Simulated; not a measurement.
# Timings for C2PSi: HF and r²SCAN

C2PSi (SMILES [C]=C1[Si]=P1) has 4 atoms, and is taken here as neutral and with spin multiplicity 2. A run at the r²SCAN-D4/def2-SVP level (64 basis functions) finished in 4.2 s, on 1 thread of an Intel Xeon at 2.5 GHz (Skylake/Cascade Lake). Every run below took under ten seconds.

Neighbour distances: Si–P 2.21 Å, C–P 1.76 Å, Si–C 2.03 Å, C–C 1.27 Å. Single points, run with an electronic-structure code. Settings: unrestricted. Each run used 1 thread of an Intel Xeon at 2.5 GHz (Skylake/Cascade Lake).
- r²SCAN-D4 (def2-SVP, 64 functions; no search from other starts): 4.2 s; energy −706.52879 hartree
- HF (STO-3G, 28 functions): 1.6 s; energy −697.12059 hartree

No cost ratio is given, since the runs differ in settings.

The r²SCAN-D4/def2-SVP run was launched with `dft run input.yaml --threads 1 --pin off --max-ram 2610MiB --events-out events.jsonl --progress --plain --runs-dir runs`.

Each time is the wall time of a single run on a host shared with other jobs, which makes it rough. The program was a development build of December 2026, and later builds may differ in speed. Unless noted, its times include a search for a lower state from other starts. The results hold for the settings shown, and need not be converged.
